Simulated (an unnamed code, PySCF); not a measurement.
# C3H6N2 at 3 levels of theory: results, times and hardware

C3H6N2 (SMILES N=CC1CN1) has 11 atoms, and is taken here as neutral and with spin multiplicity 1.

Neighbour distances: C–N 1.26 to 1.45 Å, C–C 1.48 to 1.49 Å, N–H 1.02 Å, C–H 1.08 to 1.09 Å. Single points, run with the unnamed code. Hardware for each run: 2 threads of an Intel Xeon at 2.7 GHz.
- r²SCAN-D4 (def2-SVP, 100 functions; no search from other starts): 1.5 s; energy −227.05853 hartree
- HF (STO-3G, 31 functions): 0.17 s; energy −223.08183 hartree

No cost ratio is given, since the runs differ in settings.

Another geometry was used too. Neighbour distances: C–N 1.31 to 1.49 Å, C–C 1.48 to 1.50 Å, N–H 0.99 to 1.01 Å, C–H 1.08 to 1.21 Å. The geometry need not be a minimum. TDDFT calculation with polarisability and fields on a grid, run with PySCF 2.14.0 (with in-house routines). Settings: def2-SVPD (148 functions); density fitting; PBE0 (5 singlets). Result: lowest singlet excitation 4.83 eV, HOMO–LUMO gap 6.73 eV.

The r²SCAN-D4/def2-SVP run was launched with `dft run input.yaml --threads 2 --pin off --max-ram 4350MiB --events-out events.jsonl --progress --plain --runs-dir runs`.

Each time is the wall time of a single run on a host shared with other jobs, which makes it rough. The times of the unnamed code are those of a development build of December 2026. Unless noted, its times include a search for a lower state from other starts. Results belong to these settings; their convergence is not shown here.
